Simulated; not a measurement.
# Mo24CS48: results and run times by method

The system is a supercell of composition Mo24CS48. A run at the HSE06 level (73 atoms, 1×1×1 shifted k mesh) finished in 26 s, on one NVIDIA H100 GPU and 4 threads of an AMD EPYC 7R13 (Zen 3), building on an earlier run.

Cell: 73 atoms, edges of 10.816, 10.816 and 12.083 Å, angles of 90°, 90° and 120°, 16.77 Å³ per atom. Single points with forces, run with an electronic-structure code. Settings: no spin polarisation. Hardware for each run: one NVIDIA H100 GPU and 4 threads of an AMD EPYC 7R13 (Zen 3).

| Method | Basis | k mesh | Gap (eV) | Largest force (eV/Å) | Wall time | Notes |
| --- | --- | --- | --- | --- | --- | --- |
| PBE | PAW (an earlier set), 420 eV | 2×2×2 shifted | 0.76 | 0.089 | 17 s | started from an earlier run; also populations and analysis of states |
| r²SCAN | PAW (an earlier set), 500 eV | 1×1×1 shifted | 1.01 | 0.263 | 11 s |  |
| HSE06 | PAW (an earlier set), 420 eV | 1×1×1 shifted | 1.45 | 0.572 | 26 s | started from an earlier run; also populations and analysis of states |

No ratio to PBE is drawn for r²SCAN or HSE06, since the runs differ in settings.

Each time is the wall time of a single run on a shared host, where other jobs can slow it. Other jobs may have used the GPU too. The program was a development build of December 2026, and later builds may differ in speed. Gaps lie between the cell's highest filled and lowest empty level on the k mesh. Results belong to these settings; their convergence is not shown here.
